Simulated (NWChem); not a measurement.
# The cost of calculations on C3H5S

C3H5S (SMILES S[C]1CC1) has 9 atoms, and is taken here as neutral and with spin multiplicity 2. A run at the B3LYP/6-31G* level (74 basis functions) finished in 66 s in NWChem, on 1 thread of an Intel Xeon Platinum 8488C (Sapphire Rapids).

Neighbour distances: C–S 1.72 Å, C–C 1.47 to 1.52 Å, S–H 1.34 Å, C–H 1.08 Å. Single points with forces, computed with NWChem 7.3.0. Settings: unrestricted. Each one ran with 1 thread of an Intel Xeon Platinum 8488C (Sapphire Rapids).

| Method | Basis | Energy (hartree) | Dipole (D) | Wall time | Notes |
| --- | --- | --- | --- | --- | --- |
| HF | 3-21G (50 functions) | −511.31058 | 1.66 | 3.9 s |  |
| B3LYP | 6-31G* (74 functions) | −515.41213 | 1.20 | 66 s | Cartesian functions |

No ratio is drawn from the two times, since the runs differ in settings.

The B3LYP/6-31G* run was launched with `nwchem c3h5s.nw > c3h5s.out`.

Each time is the wall time of a single run on a host shared with other jobs, which makes it rough. Results belong to these settings; their convergence is not shown here.
